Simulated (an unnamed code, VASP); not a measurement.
# The cost of calculations on YbAg

The system is a crystal of composition YbAg. A run at the r²SCAN level (2 atoms, 8×8×8 k mesh) took 3.1 s in the unnamed code, on 4 threads of an Arm Neoverse V1.

Cell: 2 atoms, space group Pm-3m, edges of 3.679 Å, angles of 90°, 24.89 Å³ per atom. Single points with forces and stress, run with the unnamed code. Settings: no spin polarisation.

| Method | Basis | k mesh | Gap (eV) | Pressure (GPa) | Wall time | Hardware |
| --- | --- | --- | --- | --- | --- | --- |
| PBE | PAW, 420 eV | 8×8×8 | none | −0.2 | 1.1 s | 4 threads, Arm Neoverse V1 |
| PBEsol | PAW, 420 eV | 8×8×8 | none | −3.6 | 1.1 s | 4 threads, Arm Neoverse V1 |
| r²SCAN | PAW, 500 eV | 8×8×8 | none | −2.1 | 3.1 s | 4 threads, Arm Neoverse V1 |
| r²SCAN | PAW, 500 eV | 10×10×10 | none | −2.5 | 3.3 s | 4 threads, AMD EPYC 7R43 (Zen 3) |

No ratio to PBE is drawn for r²SCAN (8×8×8 mesh) or r²SCAN (10×10×10 mesh), since the runs differ in hardware or settings.

Starting cell: 2 atoms, space group Pm-3m, edges of 3.679 Å, angles of 90°, 24.89 Å³ per atom. Relaxation of cell and atoms, run with VASP 6.6.1. Settings: plane waves to 800 eV with PAW (Ag, Yb); an 11×11×11 k mesh; no spin polarisation. r²SCAN result: relaxed volume 23.64 Å³/atom, no gap.

r²SCAN includes a first relaxation with PBE.

The r²SCAN (unnamed code, 8×8×8 mesh) run was launched with `dft run input.yaml --threads 4 --pin off --max-ram 6144MiB --backend cpu --events-out ev --progress --plain --runs-dir out`.

Times are wall-clock times, each measured once on a host shared with other jobs, which makes it rough. The times of the unnamed code are those of a development build of December 2026. Results belong to these settings; their convergence is not shown here.
